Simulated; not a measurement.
# Timings for KV2AgO6: PBE and r²SCAN

The system is a crystal of composition KV2AgO6. A run at the r²SCAN level (20 atoms, 4×4×4 k mesh) took 3.1 min, on 1 thread of an Arm Neoverse V2. Every run below took under five minutes.

Cell: 20 atoms, space group C2/c, edges of 7.450, 7.450 and 5.905 Å, angles of 100.2°, 100.2° and 85.5°, 15.85 Å³ per atom. Single points with forces, stress, populations and field gradients, run with an electronic-structure code. Settings: a 4×4×4 k mesh; no spin polarisation. Hardware for each run: 1 thread of an Arm Neoverse V2.

| Method | Basis | Gap (eV) | Pressure (GPa) | Largest force (eV/Å) | Wall time | Notes |
| --- | --- | --- | --- | --- | --- | --- |
| PBE | PAW, 420 eV | 2.01 | −3.2 | 0.999 | 93 s | also fields on a grid |
| r²SCAN | PAW, 500 eV | 2.18 | −6.9 | 1.456 | 3.1 min |  |

No ratio is drawn from the two times, since the runs differ in settings. The forces show that the atoms are well away from equilibrium.

The r²SCAN run was launched with `dft run input.yaml --threads 1 --pin off --max-ram 2560MiB --backend cpu --events-out ev --progress --plain --runs-dir out`.

Times are wall-clock times, each measured once on a shared host, where other jobs can slow it. The program was a development build of December 2026, and later builds may differ in speed. Gaps are read on the k mesh, which can miss the band edges. Results belong to these settings; their convergence is not shown here.
